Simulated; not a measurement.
What PBE and MP2 cost for Y7

Y7 has 7 atoms, and is taken here with a charge of +1 and with spin multiplicity 1. A run at the MP2/def2-TZVP level (280 basis functions) finished in 2.7 min, on 4 threads of an Arm Neoverse N1, building on an earlier run. Every run below took under five minutes.

Neighbour distances: Y–Y 3.03 to 3.54 Å. Single points, run with an electronic-structure code. Settings: def2-TZVP (280 functions); no search from other starts; core potential; started from an earlier run. Each run used 4 threads of an Arm Neoverse N1.

Method      Energy (hartree)  Correlation energy (hartree)  HOMO–LUMO gap (eV)  Wall time  Notes
BLYP-D4     −267.70042        –                             0.02                65 s
PBE-D4      −268.00402        –                             –                   55 s       also forces
r²SCAN-D4   −268.00279        –                             0.11                71 s
LC-ωPBE     −267.83376        –                             4.00                1.9 min
PBE0-D4     −267.83514        –                             1.05                1.9 min
r²SCAN0-D4  −267.77503        –                             1.12                3.7 min
MP2         −266.60857        −1.89468                      –                   2.7 min    no frozen orbitals

No ratio to PBE-D4 is drawn for the higher levels, since the runs differ in settings.

The MP2 run was launched with:
    dft run in.yaml --threads 4 --pin off --events-out ev --progress --plain --max-ram 4787MiB

Times are wall-clock times, each measured once on a shared host, where other jobs can slow it. The times of the program are those of a development build of December 2026. The results hold for the settings shown, and need not be converged.
